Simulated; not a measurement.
What PBE and CCSD(T) cost for W2B2

W2B2 has 4 atoms, and is taken here as neutral and with spin multiplicity 1. A run at the CCSD(T)/def2-TZVPP level (174 basis functions) needed 32 s, on 4 threads of an Arm Neoverse V2, building on an earlier run. Every run below took under a minute.

Neighbour distances: W–W 2.28 Å, W–B 1.99 Å. Single points, run with an electronic-structure code. Settings: no search from other starts; core potential; started from an earlier run. Each one ran with 4 threads of an Arm Neoverse V2.

Method      Basis                       Energy (hartree)  Correlation energy (hartree)  HOMO–LUMO gap (eV)  Wall time  Notes
PBE-D4      def2-TZVP (142 functions)   −183.72896        –                             1.25                1.2 s
B97M-V      def2-TZVP (142 functions)   −183.70074        –                             1.38                6.0 s
r²SCAN-D4   def2-TZVP (142 functions)   −183.72825        –                             1.46                2.6 s
BHLYP-D4    def2-TZVP (142 functions)   −183.33971        –                             4.12                1.8 s
HSE06-D4    def2-TZVP (142 functions)   −183.58942        –                             1.99                1.5 s
r²SCAN0-D4  def2-TZVP (142 functions)   −183.57851        –                             2.86                3.0 s
MP2         def2-TZVP (142 functions)   −183.05229        −1.25103                      –                   2.0 s      2 frozen orbitals
RPA@PBE     def2-TZVP (142 functions)   −183.20513        −1.45674                      –                   2.6 s      2 frozen orbitals
CCSD(T)     def2-TZVPP (174 functions)  −183.06533        −1.25904                      –                   32 s       2 frozen orbitals

No ratio to PBE-D4/def2-TZVP is drawn for the higher levels, because of different settings or a start from an earlier run.

The CCSD(T)/def2-TZVPP run was launched with:
    dft run in.yaml --threads 4 --pin off --events-out ev --progress --plain --max-ram 3916MiB

Times are wall-clock times, each measured once on a shared host, where other jobs can slow it. The program was a development build of December 2026, and later builds may differ in speed. Results belong to these settings; their convergence is not shown here.
